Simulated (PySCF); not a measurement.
# Timings for SiPH5Cl: KT2, B3LYP and more

SiPH5Cl (SMILES [PH3+][SiH2]Cl) has 8 atoms, and is taken here with a charge of +1 and with spin multiplicity 1. An NMR calculation at the B3LYP/6-311G** level (108 basis functions) took 3.5 s in PySCF, on 1 thread of an Arm Neoverse V2.

Neighbour distances: Si–Cl 1.97 Å, Si–P 2.39 Å, P–H 1.38 Å, Si–H 1.46 Å. NMR calculations, computed with PySCF 2.14.0 (with in-house routines). Settings: density fitting. Hardware for each run: 1 thread of an Arm Neoverse V2.

| Method | Basis | Mean H shielding (ppm) | HOMO–LUMO gap (eV) | Wall time | Notes |
| --- | --- | --- | --- | --- | --- |
| KT2 | def2-SVPD (115 functions) | 26.23 | 6.59 | 3.4 s | continuum solvent, dimethylsulfoxide |
| B3LYP | 6-311G** (108 functions) | 26.97 | 7.94 | 3.5 s |  |
| PBE0 | pcSseg-1 (97 functions) | 26.45 | 8.49 | 4.5 s | also field gradients |

No ratio to KT2/def2-SVPD is drawn for B3LYP/6-311G** or PBE0/pcSseg-1, since the runs differ in settings.

Each time is the wall time of a single run on a host shared with other jobs, which makes it rough. Results belong to these settings; their convergence is not shown here.
